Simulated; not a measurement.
# What PBEsol and HSE06 cost for Sr32NO31

The system is a supercell of composition Sr32NO31 with a charge of −1 per cell. A run at the HSE06 level (64 atoms, 1×1×1 shifted k mesh) needed 23 s, on one NVIDIA GB300 GPU and 8 threads of an Arm Neoverse V2. Every run below took under a minute.

Cell: 64 atoms, edges of 10.245 Å, angles of 90°, 16.80 Å³ per atom. Single point with forces, populations and analysis of states, computed with an electronic-structure code. Settings: plane waves to 420 eV with PAW; a 1×1×1 shifted k mesh; no spin polarisation; symmetry off. HSE06 took 23 s on one NVIDIA GB300 GPU and 8 threads of an Arm Neoverse V2. Result: gap 3.40 eV, largest force 0.043 eV/Å.

Starting cell: 64 atoms, edges of 10.245 Å, angles of 90°, 16.80 Å³ per atom. Its atoms' positions may differ from those above. Relaxation of the atoms, run with an electronic-structure code. Further output: populations. Settings: plane waves to 420 eV with PAW; a 1×1×1 shifted k mesh; no spin polarisation; symmetry off. PBEsol took 5.1 s on one NVIDIA GB300 GPU and 8 threads of an Arm Neoverse V2. Result: gap 2.19 eV.

The HSE06 run was launched with `dft run in.yaml --threads 8 --pin off --max-ram 118750MiB --runs-dir r --events-out ev --progress --plain --backend cuda --devices 0,`.

Each time is the wall time of a single run on a host shared with other jobs, which makes it rough. Other jobs may have used the GPU too. The times of the program are those of a development build of December 2026. Gaps lie between the cell's highest filled and lowest empty level on the k mesh. Results belong to these settings; their convergence is not shown here.
